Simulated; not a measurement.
# What r²SCAN and CCSD(T) cost for C2H11Ge2N

C2H11Ge2N (SMILES CC[NH][GeH2][GeH3]) has 16 atoms, and is taken here as neutral and with spin multiplicity 1. A run at the CCSD(T)/def2-SVP level (161 basis functions) took 71 s, on 4 threads of an Arm Neoverse V1. Every run below took under five minutes.

Neighbour distances include: Ge–Ge 2.47 Å, Ge–N 1.85 Å, C–N 1.46 Å, C–C 1.53 Å. Single points, computed with an electronic-structure code. Hardware for each run: 4 threads of an Arm Neoverse V1.
- MP2 (def2-TZVPP, 343 functions; 21 frozen orbitals): 13 s; energy −4288.47171 hartree, correlation energy −1.09464 hartree
- CCSD(T) (def2-SVP, 161 functions; 21 frozen orbitals): 71 s; energy −4287.71232 hartree, correlation energy −1.01578 hartree

No ratio is drawn from the two times, since the runs differ in settings.

Another geometry was used too. Neighbour distances include: Ge–Ge 2.40 Å, Ge–N 1.82 Å, C–N 1.45 Å, C–C 1.52 Å. Single point, run with an electronic-structure code. Settings: def2-SVP (161 functions); no search from other starts. r²SCAN-D4 took 2.9 s on 4 threads of an Arm Neoverse V1. Result: energy −4290.86824 hartree.

The CCSD(T)/def2-SVP run was launched with `dft run input.yaml --threads 4 --pin off --max-ram 7830MiB --events-out events.jsonl --progress --plain --runs-dir runs`.

Each time is the wall time of a single run on a shared host, where other jobs can slow it. The times of the program are those of a development build of December 2026. Unless noted, its times include a search for a lower state from other starts. Results belong to these settings; their convergence is not shown here.
